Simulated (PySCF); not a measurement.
Timings for AgNH3O: PBE, PBE0 and more

AgNH3O has 6 atoms, and is taken here with a charge of +1 and with spin multiplicity 1. A run at the PBE0-D3(BJ)/ma-def2-TZVP level (132 basis functions) took 3.0 s in PySCF, on 1 thread of an Arm Neoverse V1. Every run below took under ten seconds.

Neighbour distances: Ag–N 2.22 Å, N–O 1.39 Å, O–H 0.97 Å, N–H 1.03 Å. Single points, run with PySCF 2.14.0 (with in-house routines). Settings: density fitting; core potential. Each run used 1 thread of an Arm Neoverse V1.

Method         Basis                         Energy (hartree)  HOMO–LUMO gap (eV)  Wall time
PBE-D3(BJ)     def2-TZVP (120 functions)     −278.39546        3.30                6.1 s
TPSS-D3(BJ)    def2-TZVP (120 functions)     −278.48736        3.53                9.1 s
r²SCAN-D3(BJ)  def2-TZVP (120 functions)     −278.50265        3.84                8.5 s
HF             def2-TZVP (120 functions)     −276.97061        12.78               0.84 s
M06            def2-TZVP (120 functions)     −278.49512        6.08                5.2 s
PBE0-D3(BJ)    ma-def2-TZVP (132 functions)  −278.38260        5.84                3.0 s

At the same numerical settings on the same kind of machine, M06/def2-TZVP took about 0.57 times as long as TPSS-D3(BJ)/def2-TZVP. A ratio under one can come from fewer iterations or a quieter host. No ratio to TPSS-D3(BJ)/def2-TZVP is drawn for PBE0-D3(BJ)/ma-def2-TZVP, since the runs differ in settings.

Each time is the wall time of a single run on a shared host, where other jobs can slow it. Results belong to these settings; their convergence is not shown here.
